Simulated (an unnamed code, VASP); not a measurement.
# How long does r²SCAN take for Ru8?

The system is a supercell of composition Ru8. A relaxation of the atoms and part of the cell at the r²SCAN+rVV10 level (8 atoms, 24×24×6 k mesh) finished in 3.2 min in the unnamed code, on 4 threads of an Intel Xeon Platinum 8259CL (Cascade Lake).

Starting cell: 8 atoms, edges of 2.696, 2.696 and 17.037 Å, angles of 90°, 90° and 120°, 13.40 Å³ per atom. Relaxation of the atoms and part of the cell, computed with the unnamed code. Further output: fields on a grid. Settings: plane waves to 500 eV with PAW (an earlier set); a 24×24×6 k mesh; no spin polarisation. r²SCAN+rVV10 took 3.2 min on 4 threads of an Intel Xeon Platinum 8259CL (Cascade Lake). Result: relaxed volume 13.39 Å³/atom, no gap.

Another structure of this composition: 8 atoms, edges of 2.674, 2.674 and 16.902 Å, angles of 90°, 90° and 120°, 13.09 Å³ per atom. Single point with forces and stress, run with VASP 6.6.1. Settings: plane waves to 400 eV with PAW (Ru_pv); a 21×21×5 k mesh; no spin polarisation; LDA. Result: no gap, pressure 0.1 GPa.

The r²SCAN+rVV10 run was launched with `dft run input.yaml --threads 4 --pin off --max-ram 10240MiB --backend cpu --events-out ev --progress --plain --runs-dir out`.

Times are wall-clock times, each measured once on a host shared with other jobs, which makes it rough. The times of the unnamed code are those of a development build of December 2026. The results hold for the settings shown, and need not be converged.
